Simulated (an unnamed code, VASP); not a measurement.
# VAs2: results and run times by method

The system is a crystal of composition VAs2. A run at the r²SCAN+SOC level (6 atoms, 6×6×6 k mesh) needed 62 min in VASP, with 1 MPI rank on a virtual AMD Turin.

Starting cell: 6 atoms, space group I4/mcm, edges of 5.026 Å, angles of 105.3°, 105.3° and 118.2°, 16.00 Å³ per atom. Relaxation of cell and atoms, computed with the unnamed code. Settings: plane waves to 420 eV with PAW; a 10×10×10 k mesh; no spin polarisation; PBEsol. Result: relaxed volume 15.19 Å³/atom, no gap.

Another cell: 6 atoms, space group I4/mcm, edges of 5.034 Å, angles of 105.7°, 105.7° and 117.4°, 16.13 Å³ per atom. Single point with forces, stress and populations, run with VASP 6.6.1. Settings: plane waves to 520 eV with PAW (As, V_sv); a 6×6×6 k mesh; noncollinear spin. r²SCAN+SOC took 62 min with 1 MPI rank on a virtual AMD Turin. Result: pressure −4.1 GPa, largest force 0.794 eV/Å.

The forces show that the atoms are well away from equilibrium. The time of r²SCAN+SOC includes a first step with PBE, which took 10 min. A busy host probably lengthened the run of r²SCAN+SOC.

Each step of the r²SCAN+SOC run was launched with `mpirun -np 1 vasp_ncl > vasp.out`.

Times are wall-clock times, each measured once on a host shared with other jobs, which makes it rough. The unnamed code was a development build of December 2026. Results belong to these settings; their convergence is not shown here.
